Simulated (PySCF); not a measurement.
# What PBE and M06-L cost for C3H3O2Sm

C3H3O2Sm has 9 atoms, and is taken here with a charge of +1 and with spin multiplicity 1. A run at the M06-L level (116 basis functions) took 14 s in PySCF, on 2 threads of an Arm Neoverse V1, building on an earlier run.

Neighbour distances include: Sm–O 2.29 Å, Sm–C 3.31 Å, C–O 1.27 Å, C–C 1.40 Å. Single points with forces, run with PySCF 2.14.0. Settings: Sm lcecp-0-SVP with ECP52, O def2-SVP, C def2-SVP, H def2-SVP (116 functions); density fitting; 6 f electrons in the core, outside the multiplicity; started from an earlier run. Hardware for each run: 2 threads of an Arm Neoverse V1.

| Method | Energy (hartree) | HOMO–LUMO gap (eV) | Wall time |
| --- | --- | --- | --- |
| PBE | −294.81141 | 3.16 | 9.0 s |
| M06-L | −295.08103 | 3.55 | 14 s |

No cost ratio is given, because of a start from an earlier run.

The M06-L run was launched with `OMP_NUM_THREADS=2 python run.py`.

Times are wall-clock times, each measured once on a host shared with other jobs, which makes it rough. Results belong to these settings; their convergence is not shown here.
